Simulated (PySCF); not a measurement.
# What PBE and B3LYP cost for C3H6BFO

C3H6BFO (SMILES BC(F)=COC) has 12 atoms, and is taken here as neutral and with spin multiplicity 1. An NMR calculation at the B3LYP/pcSseg-2 level (300 basis functions) took 40 s in PySCF, on 1 thread of an Arm Neoverse V1. Every run below took under five minutes.

Neighbour distances include: C–F 1.34 Å, C–O 1.32 to 1.41 Å, C–C 1.36 Å, B–C 1.51 Å. NMR calculations, computed with PySCF 2.14.0 (with in-house routines). Settings: pcSseg-2 (300 functions); density fitting. Each one ran with 1 thread of an Arm Neoverse V1.

| Method | Mean C shielding (ppm) | Mean H shielding (ppm) | HOMO–LUMO gap (eV) | Wall time |
| --- | --- | --- | --- | --- |
| KT2 | 51.8 | 26.22 | 3.41 | 54 s |
| PBE | 42.9 | 26.09 | 3.34 | 72 s |
| B3LYP | 42.4 | 26.42 | 4.93 | 40 s |
| CAM-B3LYP | 44.3 | 26.30 | 7.64 | 53 s |
| PBE0 | 48.4 | 26.23 | 5.33 | 65 s |

At the same numerical settings on the same kind of machine, PBE0 took about 0.90 times as long as PBE. A ratio under one can come from fewer iterations or a quieter host. No ratio to PBE is drawn for B3LYP or CAM-B3LYP, because of possibly different loads on the hosts.

Each time is the wall time of a single run on a shared host, where other jobs can slow it. The results hold for the settings shown, and need not be converged.
